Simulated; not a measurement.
# Timings for C4H3N3O: r²SCAN, CCSD(T) and more

C4H3N3O (SMILES N#Cc1[nH]ncc1O) has 11 atoms, and is taken here as neutral and with spin multiplicity 1. A run at the CCSD(T)/def2-SVP level (127 basis functions) took 36 s, on 2 threads of an Arm Neoverse V2. Every run below took under a minute.

Neighbour distances include: C–O 1.34 Å, N–N 1.32 Å, C–N 1.16 to 1.38 Å, C–C 1.40 to 1.42 Å. Single points, computed with an electronic-structure code. Hardware for each run: 2 threads of an Arm Neoverse V2.

| Method | Basis | Energy (hartree) | Correlation energy (hartree) | Wall time | Notes |
| --- | --- | --- | --- | --- | --- |
| MP2 | def2-TZVPP (290 functions) | −392.96646 | −1.44449 | 11 s | 8 frozen orbitals |
| CCSD(T) | def2-SVP (127 functions) | −392.31375 | −1.24543 | 36 s | 8 frozen orbitals |

No cost ratio is given, since the runs differ in settings.

Another geometry was used too. Neighbour distances include: C–O 1.35 Å, N–N 1.32 Å, C–N 1.15 to 1.37 Å, C–C 1.40 Å. Single point, run with an electronic-structure code. Settings: def2-SVP (127 functions); no search from other starts. r²SCAN-D4 took 2.6 s on 2 threads of an Arm Neoverse V2. Result: energy −393.15625 hartree, HOMO–LUMO gap 4.36 eV.

The CCSD(T)/def2-SVP run was launched with `dft run input.yaml --threads 2 --pin off --max-ram 5220MiB --events-out events.jsonl --progress --plain --runs-dir runs`.

Each time is the wall time of a single run on a host shared with other jobs, which makes it rough. The times of the program are those of a development build of December 2026. Unless noted, its times include a search for a lower state from other starts. The results hold for the settings shown, and need not be converged.
